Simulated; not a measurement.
# GeSiNH2: results and run times by method

GeSiNH2 (SMILES [NH]1[Si]=[GeH]1) has 5 atoms, and is taken here as neutral and with spin multiplicity 2. A run at the CCSD(T)/def2-SVP level (74 basis functions) needed 11 s, on 1 thread of an Arm Neoverse V1. Every run below took under a minute.

Neighbour distances include: Ge–Si 2.53 Å, Ge–N 1.97 Å, Si–N 1.68 Å, Ge–H 1.59 Å. Single points, computed with an electronic-structure code. Settings: unrestricted. Each one ran with 1 thread of an Arm Neoverse V1.
- MP2 (def2-TZVPP, 149 functions; 15 frozen orbitals): 9.9 s; energy −2420.42841 hartree, correlation energy −0.53244 hartree
- CCSD(T) (def2-SVP, 74 functions; 15 frozen orbitals): 11 s; energy −2419.95530 hartree, correlation energy −0.49645 hartree

No cost ratio is given, since the runs differ in settings.

Another geometry was used too. Neighbour distances include: Ge–Si 2.54 Å, Ge–N 2.01 Å, Si–N 1.67 Å, Ge–H 1.71 Å. Single point, run with an electronic-structure code. Settings: def2-SVP (74 functions); unrestricted; no search from other starts. r²SCAN-D4 took 4.8 s on 1 thread of an Arm Neoverse V1. Result: energy −2421.93022 hartree.

The CCSD(T)/def2-SVP run was launched with `dft run input.yaml --threads 1 --pin off --max-ram 2610MiB --events-out events.jsonl --progress --plain --runs-dir runs`.

Each time is the wall time of a single run on a host shared with other jobs, which makes it rough. The times of the program are those of a development build of December 2026. Unless noted, its times include a search for a lower state from other starts. Results belong to these settings; their convergence is not shown here.
